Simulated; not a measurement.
What PBE0 and CCSD(T) cost for LiHS

LiHS (SMILES [Li][SH]) has 3 atoms, and is taken here as neutral and with spin multiplicity 3, which need not be its ground state. A run at the CCSD(T)/def2-TZVPP level (75 basis functions) needed 2.4 s, on 1 thread of an Arm Neoverse V2. Every run below took under ten seconds.

Neighbour distances: Li–S 2.65 Å, S–H 1.36 Å. Single points, computed with an electronic-structure code. Settings: unrestricted. Each one ran with 1 thread of an Arm Neoverse V2.

Method   Basis                      Energy (hartree)  Correlation energy (hartree)  Dipole (D)  Wall time  Notes
PBE0     def2-TZVPD (72 functions)  −406.08427        –                             3.18        3.3 s      also forces
CCSD(T)  def2-TZVPP (75 functions)  −405.75261        −0.22215                      –           2.4 s      5 frozen orbitals

No cost ratio is given, since the runs differ in settings.

The CCSD(T)/def2-TZVPP run was launched with:
    dft run input.yaml --threads 1 --pin off --max-ram 2610MiB --events-out events.jsonl --progress --plain --runs-dir runs

Times are wall-clock times, each measured once on a shared host, where other jobs can slow it. The times of the program are those of a development build of December 2026. Unless noted, its times include a search for a lower state from other starts. The results hold for the settings shown, and need not be converged.
